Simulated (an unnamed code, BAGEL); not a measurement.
# The cost of calculations on C2H3FO2

C2H3FO2 (SMILES O=CC(O)F) has 8 atoms, and is taken here as neutral and with spin multiplicity 3, which need not be its ground state. A run at the ωB97X-V/aug-pcseg-2 level (299 basis functions) finished in 35 s in the unnamed code, on 2 threads of an Arm Neoverse V2. Every run below took under a minute.

Neighbour distances include: C–F 1.39 Å, C–O 1.20 to 1.35 Å, C–C 1.53 Å, O–H 0.97 Å. Single point with forces, computed with the unnamed code. Settings: aug-pcseg-2 (299 functions); unrestricted. ωB97X-V took 35 s on 2 threads of an Arm Neoverse V2. Result: energy −328.18115 hartree, dipole 1.60 D.

Neighbour distances include: C–F 1.39 Å, C–O 1.20 to 1.35 Å, C–C 1.53 Å, O–H 0.97 Å. Single point, run with BAGEL 1.2.2. Settings: 6-31G* (76 functions); restricted open-shell; density fitting with qzvpp-jkfit. HF took 3.0 s on 1 thread of an Intel Xeon 6975P-C (Granite Rapids). Result: energy −326.49482 hartree, dipole 2.07 D.

The ωB97X-V/aug-pcseg-2 run was launched with `dft run in.yaml --threads 2 --pin off --events-out ev --progress --plain --max-ram 4352MiB`.

Times are wall-clock times, each measured once on a host shared with other jobs, which makes it rough. The times of the unnamed code are those of a development build of December 2026. Unless noted, its times include a search for a lower state from other starts. The results hold for the settings shown, and need not be converged.
